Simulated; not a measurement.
What PBE and PBE0 cost for C3H6AlN

C3H6AlN has 11 atoms, and is taken here with a charge of +1 and with spin multiplicity 2. A run at the PBE0-D4/def2-TZVP level (197 basis functions) needed 2.9 s, on 4 threads of an Arm Neoverse V2, building on an earlier run. Every run below took under ten seconds.

Neighbour distances: Al–C 1.94 to 1.96 Å, C–N 1.16 Å, C–H 1.10 Å. Single points, computed with an electronic-structure code. Settings: def2-TZVP (197 functions); unrestricted; no search from other starts; started from an earlier run. Hardware for each run: 4 threads of an Arm Neoverse V2.

Method     Energy (hartree)  Wall time
PBE-D4     −414.47059        2.3 s
r²SCAN-D4  −414.69615        5.5 s
PBE0-D4    −414.49424        2.9 s

No ratio to PBE-D4 is drawn for r²SCAN-D4 or PBE0-D4, because of a start from an earlier run.

The PBE0-D4 run was launched with:
    dft run in.yaml --threads 4 --pin off --events-out ev --progress --plain --max-ram 3916MiB

Times are wall-clock times, each measured once on a shared host, where other jobs can slow it. The program was a development build of December 2026, and later builds may differ in speed. Results belong to these settings; their convergence is not shown here.
